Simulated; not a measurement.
How long does r²SCAN take for ScIn26As27?

The system is a supercell of composition ScIn26As27. A run at the r²SCAN level (54 atoms, 2×2×2 k mesh) took 3.2 min, on 4 threads of an Arm Neoverse V1. Every run below took under five minutes.

Starting cell: 54 atoms, edges of 12.804 Å, angles of 60°, 27.49 Å³ per atom. Relaxation of the atoms, computed with an electronic-structure code. Further output: populations and field gradients. Settings: plane waves to 420 eV with PAW; a 2×2×2 k mesh; no spin polarisation. PBE took 3.7 min on 4 threads of an Arm Neoverse V1. Result: no gap.

Cell: 54 atoms, edges of 12.804 Å, angles of 60°, 27.49 Å³ per atom. Its atoms' positions may differ from those above. Single point with forces, stress, populations and field gradients, computed with an electronic-structure code. Settings: plane waves to 500 eV with PAW; a 2×2×2 k mesh; no spin polarisation. r²SCAN took 3.2 min on 4 threads of an Arm Neoverse V1. Result: gap 0.45 eV, pressure 2.3 GPa, largest force 0.122 eV/Å.

The r²SCAN run was launched with:
    dft run input.yaml --threads 4 --pin off --max-ram 10240MiB --backend cpu --events-out ev --progress --plain --runs-dir out

Times are wall-clock times, each measured once on a host shared with other jobs, which makes it rough. The program was a development build of December 2026, and later builds may differ in speed. Gaps lie between the cell's highest filled and lowest empty level on the k mesh. Results belong to these settings; their convergence is not shown here.
